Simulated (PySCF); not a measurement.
# The cost of calculations on C2H2LiO2

C2H2LiO2 has 7 atoms, and is taken here with a charge of +1 and with spin multiplicity 1. A run at the B3LYP-D3(BJ)/def2-TZVP level (150 basis functions) needed 3.3 s in PySCF, on 1 thread of an Arm Neoverse V1. Every run below took under ten seconds.

Neighbour distances: C–O 1.20 to 1.22 Å, C–C 1.52 Å, Li–O 1.79 Å, C–H 1.11 Å. Single points, computed with PySCF 2.14.0 (with in-house routines). Settings: def2-TZVP (150 functions); density fitting. Hardware for each run: 1 thread of an Arm Neoverse V1.

| Method | Energy (hartree) | HOMO–LUMO gap (eV) | Wall time |
| --- | --- | --- | --- |
| BLYP-D3(BJ) | −235.21583 | 1.69 | 7.5 s |
| BP86-D3(BJ) | −235.24851 | 1.65 | 7.5 s |
| B3LYP-D3(BJ) | −235.26305 | 3.89 | 3.3 s |
| PBE0-D3(BJ) | −234.97615 | 4.37 | 3.1 s |

With matching settings and hardware, PBE0-D3(BJ) took about 0.41 times as long as BLYP-D3(BJ). A ratio under one can come from fewer iterations or a quieter host.

Each time is the wall time of a single run on a shared host, where other jobs can slow it. Results belong to these settings; their convergence is not shown here.
